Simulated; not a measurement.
# How long does BHLYP take for CH5BCl?

CH5BCl has 8 atoms, and is taken here as neutral and with spin multiplicity 2. A geometry optimisation at the BHLYP-D4/6-31G* level (59 basis functions) took 27 s, on 1 thread of an Arm Neoverse V1. Every run below took under a minute.

Neighbour distances at the start: B–Cl 1.76 Å, B–C 1.55 Å, C–H 1.09 Å, B–H 1.19 Å. No bond of normal length joins CH4BCl and H, which come within 1.87 Å. Geometry optimisation, run with an electronic-structure code. Settings: 6-31G* (59 functions); unrestricted. BHLYP-D4 took 27 s on 1 thread of an Arm Neoverse V1. Result: energy −526.04571 hartree, dipole 1.62 D.

Neighbour distances at the start: B–Cl 1.82 Å, B–C 1.57 Å, C–H 1.09 to 1.10 Å, B–H 1.19 Å. No bond of normal length joins CH4BCl and H, which come within 2.58 Å. Geometry optimisation, run with an electronic-structure code. Settings: def2-SVP (71 functions); unrestricted. HF took 16 s on 1 thread of an Arm Neoverse V1. Result: energy −524.73205 hartree, dipole 1.49 D.

The BHLYP-D4/6-31G* run was launched with `dft run input.yaml --threads 1 --pin off --max-ram 2048MiB --backend cpu --events-out ev --progress --plain --runs-dir out`.

Each time is the wall time of a single run on a host shared with other jobs, which makes it rough. The times of the program are those of a development build of December 2026. Unless noted, its times include a search for a lower state from other starts. The results hold for the settings shown, and need not be converged.
